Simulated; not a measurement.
# BGe18H28 at 3 levels of theory: results, times and hardware

BGe18H28 has 47 atoms, and is taken here with a charge of −1 and with spin multiplicity 1. A run at the PBE0-D4/def2-TZVP level (1063 basis functions) needed 8.0 s, on one NVIDIA H100 GPU and 11 threads of an AMD EPYC 7R13 (Zen 3). Every run below took under ten seconds.

Neighbour distances: Ge–Ge 2.42 to 2.48 Å, B–Ge 2.07 to 2.14 Å, Ge–H 1.54 to 1.55 Å, B–H 1.22 Å. Single points, run with an electronic-structure code. Settings: def2-TZVP (1063 functions); no search from other starts; density fitting. Each one ran with one NVIDIA H100 GPU and 11 threads of an AMD EPYC 7R13 (Zen 3).

| Method | Energy (hartree) | HOMO–LUMO gap (eV) | Wall time | Notes |
| --- | --- | --- | --- | --- |
| PBE-D4 | −37422.57667 | 2.97 | 5.5 s | started from an earlier run |
| HF | −37397.93360 | 9.01 | 8.0 s | started from an earlier run |
| PBE0-D4 | −37423.58938 | 4.41 | 8.0 s |  |

No ratio to PBE-D4 is drawn for PBE0-D4, since the runs differ in settings.

The PBE0-D4 run was launched with `dft run in.yaml --threads 11 --pin off --events-out ev --progress --plain --max-ram 120832MiB --backend cuda --devices 0, --max-vram 75GiB`.

Times are wall-clock times, each measured once on a shared host, where other jobs can slow it. The times of the program are those of a development build of December 2026. Results belong to these settings; their convergence is not shown here.
